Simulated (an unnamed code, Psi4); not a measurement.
# C4H4S at 14 levels of theory: results, times and hardware

C4H4S has 9 atoms, and is taken here with a charge of +1 and with spin multiplicity 2. A run at the CCSD(T)/def2-SVP level (94 basis functions) finished in 66 s in the unnamed code, on 1 thread of an Intel Xeon Platinum 8375C (Ice Lake).

Neighbour distances: C–S 1.70 Å, C–C 1.36 to 1.42 Å, C–H 1.08 Å. Single points, computed with the unnamed code. Settings: def2-SVP (94 functions); unrestricted. Hardware for each run: 1 thread of an Intel Xeon Platinum 8375C (Ice Lake).

| Method | Energy (hartree) | Correlation energy (hartree) | Wall time | Notes |
| --- | --- | --- | --- | --- |
| PBE | −552.06869 | – | 11 s |  |
| revPBE | −552.33133 | – | 15 s |  |
| r²SCAN | −552.32135 | – | 20 s |  |
| HF | −550.78104 | – | 8.7 s |  |
| HSE06 | −552.10024 | – | 21 s |  |
| PBE0 | −552.11616 | – | 17 s |  |
| ωB97M-V | −552.34819 | – | 1.7 min |  |
| PBE-QIDH | −551.94307 | – | 27 s | 9 frozen orbitals |
| MP2 | −551.38888 | −0.60784 | 9.0 s | 9 frozen orbitals |
| RPA@PBE | −551.74291 | −1.00454 | 23 s | 9 frozen orbitals |
| CCSD(T) | −551.46255 | −0.68151 | 66 s | 9 frozen orbitals |

No ratio to PBE is drawn for the higher levels, because of different settings or searches for a lower state. MP2 gives 89 % of the correlation energy of CCSD(T).

The geometry is the same as above. Single points, computed with Psi4 1.11. Settings: def2-SVP (94 functions); unrestricted.

| Method | Energy (hartree) | Correlation energy (hartree) | Notes |
| --- | --- | --- | --- |
| PBE | −552.06869 | – | also forces |
| r²SCAN | −552.32139 | – |  |
| HF | −550.76696 | – | also forces |
| PBE0 | −552.11616 | – | also forces |
| B2PLYP | −552.11215 | – | 9 frozen orbitals; density fitting for correlation |
| MP2 | −551.36828 | −0.60132 | 9 frozen orbitals |
| MP3 | −551.40819 | −0.64123 | 9 frozen orbitals |
| CCSD | −551.42328 | −0.65632 | 9 frozen orbitals |

⟨S²⟩ of the unrestricted determinant reaches 0.99, against 0.75 for a pure spin state. MP2 gives 92 % of the correlation energy of CCSD.

The CCSD(T) run was launched with `dft run input.yaml --threads 1 --pin off --max-ram 3480MiB --events-out events.jsonl --progress --plain --runs-dir runs`.

Each time is the wall time of a single run on a host shared with other jobs, which makes it rough. The times of the unnamed code are those of a development build of December 2026. Unless noted, its times include a search for a lower state from other starts. Results belong to these settings; their convergence is not shown here.
